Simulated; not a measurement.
CH6AlF2N: results and run times by method

CH6AlF2N has 11 atoms, and is taken here as neutral and with spin multiplicity 1. A run at the CCSD(T)/def2-TZVPP level (250 basis functions) needed 23 s, on 8 threads of an Intel Xeon 6975P-C (Granite Rapids). Every run below took under a minute.

Neighbour distances include: Al–F 1.67 Å, Al–N 2.01 Å, C–N 1.47 Å, Al–H 1.58 Å. The geometry need not be a minimum. Single points, run with an electronic-structure code. Each run used 8 threads of an Intel Xeon 6975P-C (Granite Rapids).

Method     Basis                       Energy (hartree)  Correlation energy (hartree)  HOMO–LUMO gap (eV)  Wall time  Notes
BLYP-D4    def2-TZVPP (250 functions)  −538.87211        –                             –                   0.70 s
PBE-D4     def2-TZVPP (250 functions)  −538.46144        –                             –                   0.65 s
B97M-V     def2-TZVPP (250 functions)  −538.77894        –                             –                   1.9 s
r²SCAN-D4  def2-TZVPP (250 functions)  −538.75386        –                             –                   1.1 s
HF         STO-3G (35 functions)       −529.83055        –                             –                   0.10 s
B3LYP-D4   def2-TZVPP (250 functions)  −538.95953        –                             –                   0.80 s
PBE0-D4    def2-TZVPP (250 functions)  −538.49866        –                             8.37                0.90 s
ωB97M-V    def2-TZVPP (250 functions)  −538.80150        –                             –                   2.3 s
PBE-QIDH   def2-TZVPP (250 functions)  −538.37800        –                             –                   1.8 s      9 frozen orbitals
MP2        def2-QZVPP (478 functions)  −538.03947        −1.07258                      –                   6.5 s      9 frozen orbitals
RPA@PBE    def2-TZVPP (250 functions)  −538.44979        −1.56376                      –                   1.7 s      9 frozen orbitals
CCSD(T)    def2-TZVPP (250 functions)  −537.99480        −1.05044                      –                   23 s       9 frozen orbitals

With matching settings and hardware, PBE-QIDH/def2-TZVPP took about as long as B97M-V/def2-TZVPP, RPA@PBE/def2-TZVPP about 0.87 times as long and CCSD(T)/def2-TZVPP about 12 times as long. A ratio under one can come from fewer iterations or a quieter host. No ratio to B97M-V/def2-TZVPP is drawn for B3LYP-D4/def2-TZVPP, PBE0-D4/def2-TZVPP or MP2/def2-QZVPP, because of different settings or a very short run.

The CCSD(T)/def2-TZVPP run was launched with:
    dft run in.yaml --threads 8 --pin off --events-out ev --progress --plain --max-ram 19148MiB

Each time is the wall time of a single run on a shared host, where other jobs can slow it. The program was a development build of December 2026, and later builds may differ in speed. Unless noted, its times include a search for a lower state from other starts. Results belong to these settings; their convergence is not shown here.
